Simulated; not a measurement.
BGeNH: results and run times by method

BGeNH has 4 atoms, and is taken here as neutral and with spin multiplicity 4, which need not be its ground state. A run at the CCSDT(Q)/cc-pVDZ level (60 basis functions) needed 86 s, on 1 thread of an Arm Neoverse V1. Every run below took under five minutes.

Neighbour distances: Ge–N 1.83 Å, B–N 1.26 Å, Ge–H 1.60 Å. Single points, computed with an electronic-structure code. Settings: unrestricted. Each one ran with 1 thread of an Arm Neoverse V1.

Method    Basis                   Energy (hartree)  Correlation energy (hartree)  Wall time  Notes
PBE       cc-pVDZ (60 functions)  −2156.60404       –                             2.0 s
r²SCAN    cc-pVDZ (60 functions)  −2156.97117       –                             6.0 s
HF        cc-pVDZ (60 functions)  −2154.93931       –                             1.8 s
B3LYP     cc-pVDZ (60 functions)  −2157.06752       –                             2.9 s
PBE0      cc-pVDZ (60 functions)  −2156.65891       –                             3.1 s
ωB97M-V   cc-pVDZ (60 functions)  −2156.87333       –                             15 s
B2PLYP    cc-pVDZ (60 functions)  −2156.52268       –                             4.2 s      16 frozen orbitals
MP2       STO-3G (29 functions)   −2130.42207       −0.11533                      0.51 s     16 frozen orbitals; no search from other starts; also forces
RPA@PBE   cc-pVDZ (60 functions)  −2155.36972       −0.47678                      4.1 s      16 frozen orbitals
CCSD(T)   cc-pVDZ (60 functions)  −2155.24635       −0.30704                      19 s       16 frozen orbitals
CCSDT(Q)  cc-pVDZ (60 functions)  −2155.24918       −0.30986                      86 s       16 frozen orbitals

No ratio to PBE/cc-pVDZ is drawn for the higher levels, because of different settings or searches for a lower state. ⟨S²⟩ of the unrestricted determinant reaches 4.02, against 3.75 for a pure spin state. CCSDT(Q)/cc-pVDZ lies 2.83 millihartree below CCSD(T)/cc-pVDZ.

The CCSDT(Q)/cc-pVDZ run was launched with:
    dft run in.yaml --threads 1 --pin off --events-out ev --progress --plain --max-ram 2393MiB

Times are wall-clock times, each measured once on a host shared with other jobs, which makes it rough. The program was a development build of December 2026, and later builds may differ in speed. Unless noted, its times include a search for a lower state from other starts. The results hold for the settings shown, and need not be converged.
